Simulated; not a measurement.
How long does CCSD(T) take for Si2N2H7F?

Si2N2H7F (SMILES N[SiH2]N[SiH2]F) has 12 atoms, and is taken here as neutral and with spin multiplicity 1. A run at the CCSD(T)/def2-SVP level (113 basis functions) took 6.3 s, on 2 threads of an Intel Xeon 6975P-C (Granite Rapids). Every run below took under ten seconds.

Neighbour distances: Si–F 1.63 Å, Si–N 1.72 to 1.75 Å, Si–H 1.48 to 1.49 Å, N–H 1.01 to 1.02 Å. Single points, computed with an electronic-structure code. Each one ran with 2 threads of an Intel Xeon 6975P-C (Granite Rapids).

Method   Basis                       Energy (hartree)  Correlation energy (hartree)  Wall time  Notes
MP2      def2-TZVPP (275 functions)  −791.48743        −0.92401                      4.8 s      13 frozen orbitals
CCSD(T)  def2-SVP (113 functions)    −790.86810        −0.78852                      6.3 s      13 frozen orbitals

No ratio is drawn from the two times, since the runs differ in settings.

Another geometry was used too. Neighbour distances: Si–F 1.61 Å, Si–N 1.71 to 1.73 Å, Si–H 1.45 to 1.47 Å, N–H 1.01 Å. Single point, run with an electronic-structure code. Settings: def2-SVP (113 functions); no search from other starts. r²SCAN-D4 took 1.1 s on 2 threads of an Intel Xeon 6975P-C (Granite Rapids). Result: energy −792.16502 hartree, HOMO–LUMO gap 6.26 eV.

The CCSD(T)/def2-SVP run was launched with:
    dft run input.yaml --threads 2 --pin off --max-ram 5220MiB --events-out events.jsonl --progress --plain --runs-dir runs

Each time is the wall time of a single run on a host shared with other jobs, which makes it rough. The program was a development build of December 2026, and later builds may differ in speed. Unless noted, its times include a search for a lower state from other starts. The results hold for the settings shown, and need not be converged.
